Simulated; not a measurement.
# C2H7Ga: results and run times by method

C2H7Ga has 10 atoms, and is taken here with a charge of −1 and with spin multiplicity 2. A run at the B2GP-PLYP/def2-mTZVP level (95 basis functions) finished in 4.7 s, on 4 threads of an Arm Neoverse V2. Every run below took under ten seconds.

Neighbour distances: Ga–C 1.98 Å, C–C 1.53 Å, Ga–H 1.58 Å, C–H 1.09 Å. Single point with forces, run with an electronic-structure code. Settings: cc-pVDZ (90 functions); unrestricted. PBE0 took 1.4 s on 4 threads of an Intel Xeon Platinum 8488C (Sapphire Rapids). Result: energy −2004.84454 hartree.

Another geometry was used too. Neighbour distances: Ga–C 1.98 Å, C–C 1.53 Å, Ga–H 1.58 Å, C–H 1.10 Å. Single point with forces, computed with an electronic-structure code. Settings: def2-mTZVP (95 functions); unrestricted; no search from other starts. B2GP-PLYP (11 frozen orbitals) took 4.7 s on 4 threads of an Arm Neoverse V2. Result: energy −2004.59778 hartree.

The B2GP-PLYP/def2-mTZVP run was launched with `dft run in.yaml --threads 4 --pin off --events-out ev --progress --plain --max-ram 3916MiB`.

Times are wall-clock times, each measured once on a shared host, where other jobs can slow it. The times of the program are those of a development build of December 2026. Unless noted, its times include a search for a lower state from other starts. The results hold for the settings shown, and need not be converged.
